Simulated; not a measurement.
# The cost of calculations on Si129

The system is a supercell of composition Si129 with a charge of +1 per cell. A run at the HSE06 level (129 atoms, 1×1×1 shifted k mesh) took 1.9 min, on one NVIDIA GB200 GPU and 8 threads of an Arm Neoverse V2. Every run below took under five minutes.

Cell: 129 atoms, edges of 15.366 Å, angles of 60°, 19.89 Å³ per atom. Single point with forces, populations and analysis of states, run with an electronic-structure code. Settings: plane waves to 420 eV with PAW; a 1×1×1 shifted k mesh; spin-polarised; symmetry off. HSE06 took 1.9 min on one NVIDIA GB200 GPU and 8 threads of an Arm Neoverse V2. Result: largest force 0.405 eV/Å.

At one k point in this cell, the results of HSE06 may be off.

Starting cell: 129 atoms, edges of 15.366 Å, angles of 60°, 19.89 Å³ per atom. Its atoms' positions may differ from those above. Relaxation of the atoms, computed with an electronic-structure code. Further output: populations. Settings: plane waves to 420 eV with PAW; a 1×1×1 shifted k mesh; spin-polarised; symmetry off. PBEsol took 13 s on one NVIDIA GB200 GPU and 8 threads of an Arm Neoverse V2. Result: gap 0.09 eV, net moment 0.98 μB.

The HSE06 run was launched with `dft run in.yaml --threads 8 --pin off --max-ram 118750MiB --runs-dir r --events-out ev --progress --plain --backend cuda --devices 0, --max-vram 170GiB`.

Each time is the wall time of a single run on a shared host, where other jobs can slow it. Other jobs may have used the GPU too. The times of the program are those of a development build of December 2026. With spin, its times can include a search for a lower state. Gaps lie between the cell's highest filled and lowest empty level on the k mesh. Results belong to these settings; their convergence is not shown here.
